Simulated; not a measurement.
# How long does PBE0 take for C6?

C6 has 6 atoms, and is taken here as neutral and with spin multiplicity 3, which need not be its ground state. A run at the PBE0-D4/def2-TZVP level (186 basis functions) needed 16 s, on 2 threads of an Arm Neoverse V1.

Neighbour distances: C–C 1.33 to 1.89 Å. Single points, computed with an electronic-structure code. Settings: def2-TZVP (186 functions); unrestricted; no search from other starts. Each run used 2 threads of an Arm Neoverse V1.
- PBE-D4 (started from an earlier run): 11 s; energy −228.00930 hartree
- r²SCAN-D4 (started from an earlier run): 23 s; energy −228.15446 hartree
- PBE0-D4: 16 s; energy −227.99732 hartree

No ratio to PBE-D4 is drawn for r²SCAN-D4 or PBE0-D4, because of different settings or a start from an earlier run.

The PBE0-D4 run was launched with `dft run in.yaml --threads 2 --pin off --events-out ev --progress --plain --max-ram 4352MiB`.

Times are wall-clock times, each measured once on a shared host, where other jobs can slow it. The program was a development build of December 2026, and later builds may differ in speed. The results hold for the settings shown, and need not be converged.
